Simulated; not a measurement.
# Be5Te2 at 2 levels of theory: results, times and hardware

The system is a crystal of composition Be5Te2. A run at the r²SCAN level (7 atoms, 12×12×4 k mesh) finished in 17 s, on 1 thread of an Intel Xeon 6975P-C (Granite Rapids). Every run below took under a minute.

Cell: 7 atoms, space group P-3m1, edges of 3.839, 3.839 and 9.737 Å, angles of 90°, 90° and 120°, 17.75 Å³ per atom. Single points with forces and stress, computed with an electronic-structure code. Settings: no spin polarisation. Hardware for each run: 1 thread of an Intel Xeon 6975P-C (Granite Rapids).
- PBE (plane waves to 420 eV with PAW; 6×6×2 mesh): 2.0 s; no gap, pressure −0.1 GPa, largest force 0.057 eV/Å
- r²SCAN (plane waves to 500 eV with PAW; 12×12×4 mesh): 17 s; no gap, pressure 0.2 GPa, largest force 0.169 eV/Å

No cost ratio is given, since the runs differ in settings.

The r²SCAN run was launched with `dft run input.yaml --threads 1 --pin off --max-ram 2560MiB --backend cpu --events-out ev --progress --plain --runs-dir out`.

Times are wall-clock times, each measured once on a host shared with other jobs, which makes it rough. The times of the program are those of a development build of December 2026. Results belong to these settings; their convergence is not shown here.
